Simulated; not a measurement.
# CH5AlNP: results and run times by method

CH5AlNP has 9 atoms, and is taken here as neutral and with spin multiplicity 3, which need not be its ground state. A run at the revPBE0/cc-pVTZ level (198 basis functions) needed 9.0 s, on 2 threads of an Arm Neoverse V2.

Neighbour distances include: Al–P 2.39 Å, P–N 1.80 Å, Al–N 1.94 Å, C–N 1.26 Å. Single point, run with an electronic-structure code. Settings: cc-pVTZ (198 functions); unrestricted. revPBE0 took 9.0 s on 2 threads of an Arm Neoverse V2. Result: energy −679.41352 hartree.

Another geometry was used too. Neighbour distances include: Al–P 2.63 Å, P–N 1.84 Å, Al–N 2.06 Å, C–N 1.29 Å. The geometry need not be a minimum. Single point, computed with an electronic-structure code. Settings: def2-SVPD (128 functions); restricted open-shell; no search from other starts. r²SCANh took 5.5 s on 2 threads of an Arm Neoverse V2. Result: energy −679.11534 hartree.

The revPBE0/cc-pVTZ run was launched with `dft run in.yaml --threads 2 --pin off --events-out ev --progress --plain --max-ram 4352MiB`.

Each time is the wall time of a single run on a shared host, where other jobs can slow it. The program was a development build of December 2026, and later builds may differ in speed. Unless noted, its times include a search for a lower state from other starts. The results hold for the settings shown, and need not be converged.
